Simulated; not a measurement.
What PBE and r²SCAN cost for Ru5CoSi6

The system is a crystal of composition Ru5CoSi6. A run at the r²SCAN level (12 atoms, 10×10×6 k mesh) finished in 7.4 min, on 4 threads of an Intel Xeon at 2.5 GHz (Skylake/Cascade Lake).

Cell: 12 atoms, space group P4/mmm, edges of 4.136, 4.136 and 8.725 Å, angles of 90°, 12.44 Å³ per atom. Single points with forces, stress and populations, run with an electronic-structure code. Settings: spin-polarised.

Method  Basis        k mesh   Gap (eV)  Pressure (GPa)  Largest force (eV/Å)  Net moment (μB)  Wall time  Hardware                                                 Notes
PBE     PAW, 420 eV  6×6×4    none      −0.1            0.039                 0.72             36 s       4 threads, Intel Xeon Platinum 8259CL (Cascade Lake)
PBEsol  PAW, 420 eV  10×10×6  none      −7.0            0.018                 0.72             2.2 min    4 threads, Intel Xeon Platinum 8259CL (Cascade Lake)     also bands on a path and DOS
r²SCAN  PAW, 500 eV  10×10×6  none      −5.9            0.105                 1.04             7.4 min    4 threads, Intel Xeon at 2.5 GHz (Skylake/Cascade Lake)  also bands on a path, DOS and fields on a grid

No ratio to PBE is drawn for r²SCAN, since the runs differ in hardware and settings.

The r²SCAN run was launched with:
    dft run input.yaml --threads 4 --pin off --max-ram 8192MiB --backend cpu --events-out ev --progress --plain --runs-dir out

Each time is the wall time of a single run on a shared host, where other jobs can slow it. The times of the program are those of a development build of December 2026. With spin, its times can include a search for a lower state. Some runs may not have reached the lowest state. Results belong to these settings; their convergence is not shown here.
